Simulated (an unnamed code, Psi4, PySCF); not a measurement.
What CCSD(T) cost for BSiH5O

BSiH5O (SMILES BO[SiH3]) has 8 atoms, and is taken here as neutral and with spin multiplicity 1. A run at the CCSD(T)/def2-TZVPP level (174 basis functions) took 11 s in the unnamed code, on 4 threads of an Arm Neoverse V2.

Neighbour distances: Si–O 1.66 Å, B–O 1.35 Å, Si–H 1.48 to 1.49 Å, B–H 1.20 Å. Single points, run with the unnamed code. Hardware for each run: 4 threads of an Arm Neoverse V2.

Method     Basis                       Energy (hartree)  Correlation energy (hartree)  HOMO–LUMO gap (eV)  Dipole (D)  Wall time  Notes
BLYP-D4    def2-TZVPP (174 functions)  −392.65669        –                             5.42                –           0.75 s
revPBE-D4  def2-TZVPP (174 functions)  −392.59461        –                             5.42                –           0.80 s
B97M-V     def2-TZVPP (174 functions)  −392.59453        –                             6.06                –           3.3 s
r²SCAN-D4  def2-TZVPP (174 functions)  −392.59685        –                             6.09                0.98        1.8 s      also forces
HSE06-D4   def2-TZVPP (174 functions)  −392.42476        –                             7.05                –           1.1 s
PBE0-D4    def2-TZVPP (174 functions)  −392.43747        –                             7.84                –           1.0 s
ωB97X-V    def2-TZVPP (174 functions)  −392.60605        –                             12.51               –           2.8 s
PBE-QIDH   def2-TZVPP (174 functions)  −392.33949        –                             –                   –           1.6 s      7 frozen orbitals
MP2        def2-QZVPP (334 functions)  −392.03474        −0.49989                      –                   –           4.2 s      7 frozen orbitals
RPA@PBE    def2-TZVPP (174 functions)  −392.29924        −0.81927                      –                   –           1.5 s      7 frozen orbitals
CCSD(T)    def2-TZVPP (174 functions)  −392.03682        −0.51682                      –                   –           11 s       7 frozen orbitals

With matching settings and hardware, PBE-QIDH/def2-TZVPP took about 0.48 times as long as B97M-V/def2-TZVPP, RPA@PBE/def2-TZVPP about 0.46 times and CCSD(T)/def2-TZVPP about 3.2 times. A ratio under one can come from fewer iterations or a quieter host. No ratio to B97M-V/def2-TZVPP is drawn for MP2/def2-QZVPP, since the runs differ in settings.

Neighbour distances: Si–O 1.66 Å, B–O 1.35 Å, Si–H 1.48 to 1.49 Å, B–H 1.20 Å. Single points, computed with PySCF 2.14.0. Settings: def2-TZVPP (174 functions); density fitting. Each run used 2 threads of an Intel Xeon 6975P-C (Granite Rapids).

Method     Energy (hartree)  Correlation energy (hartree)  HOMO–LUMO gap (eV)  Dipole (D)  Notes
PBE-D4     −392.39579        –                             5.35                1.04
r²SCAN-D4  −392.59690        –                             6.09                0.98
ωB97M-V    −392.61339        –                             12.08               0.98
B2PLYP     −392.48638        –                             –                   –           7 frozen orbitals
MP2        −391.98462        −0.46469                      –                   –           7 frozen orbitals
CCSD(T)    −392.03719        −0.51726                      –                   –           7 frozen orbitals

MP2 gives 90 % of the correlation energy of CCSD(T).

Neighbour distances: Si–O 1.66 Å, B–O 1.35 Å, Si–H 1.48 to 1.49 Å, B–H 1.20 Å. Single points, run with Psi4 1.11. Settings: density fitting.

Method     Basis                       Energy (hartree)  Correlation energy (hartree)  HOMO–LUMO gap (eV)  Dipole (D)  Hardware                                        Notes
PBE-D4     def2-TZVPP (174 functions)  −392.39578        –                             5.35                1.04        2 threads, AMD EPYC (Zen 3)
r²SCAN-D4  def2-TZVPP (174 functions)  −392.59690        –                             6.09                0.98        2 threads, Intel Xeon 6975P-C (Granite Rapids)
ωB97M-V    def2-TZVPP (174 functions)  −392.61307        –                             12.11               0.97        2 threads, AMD EPYC (Zen 3)
MP2        def2-QZVPP (334 functions)  −392.03450        −0.49972                      –                   –           2 threads, AMD EPYC (Zen 3)                     7 frozen orbitals; density fitting for correlation
CCSD(T)    def2-TZVPP (174 functions)  −392.03719        −0.51725                      –                   –           2 threads, Intel Xeon 6975P-C (Granite Rapids)  7 frozen orbitals; density fitting for correlation

No ratio to PBE-D4/def2-TZVPP is drawn for the higher levels, since the runs differ in hardware or settings.

The CCSD(T)/def2-TZVPP (unnamed code) run was launched with:
    dft run in.yaml --threads 4 --pin off --events-out ev --progress --plain --max-ram 10444MiB

Each time is the wall time of a single run on a shared host, where other jobs can slow it. The times of the unnamed code are those of a development build of December 2026. Unless noted, its times include a search for a lower state from other starts. The results hold for the settings shown, and need not be converged.
